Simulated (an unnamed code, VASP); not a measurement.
# The cost of calculations on Zn5Ga3N3O5

The system is a periodic cell of composition Zn5Ga3N3O5. A run at the r²SCAN level (96 atoms, 1×1×1 shifted k mesh) needed 12 s in the unnamed code, on one NVIDIA H100 GPU and 4 threads of an AMD EPYC 7R13 (Zen 3).

Cell: 96 atoms, space group P1, edges of 9.690, 11.161 and 10.448 Å, angles of 90°, 11.77 Å³ per atom. Single point with forces, populations and analysis of states, computed with the unnamed code. Settings: plane waves to 500 eV with PAW; a 1×1×1 shifted k mesh; no spin polarisation; symmetry off. r²SCAN took 12 s on one NVIDIA H100 GPU and 4 threads of an AMD EPYC 7R13 (Zen 3). Result: gap 1.37 eV, largest force 0.213 eV/Å.

The cell is the same as above. Single point with forces and stress, computed with VASP 6.6.1. Settings: plane waves to 700 eV with PAW (Ga_d, N, O, Zn); a 1×1×1 shifted k mesh; no spin polarisation; symmetry off; PBEsol. Result: gap 1.07 eV, pressure 0.3 GPa, largest force 0.091 eV/Å.

The r²SCAN run was launched with `dft run in.yaml --threads 4 --pin off --max-ram 42750MiB --runs-dir r --events-out ev --progress --plain --backend cuda --devices 0, --max-vram 37GiB`.

Times are wall-clock times, each measured once on a shared host, where other jobs can slow it. Other jobs may have used the GPU too. The unnamed code was a development build of December 2026, and later builds may differ in speed. Gaps are read on the k mesh, which can miss the band edges. The results hold for the settings shown, and need not be converged.
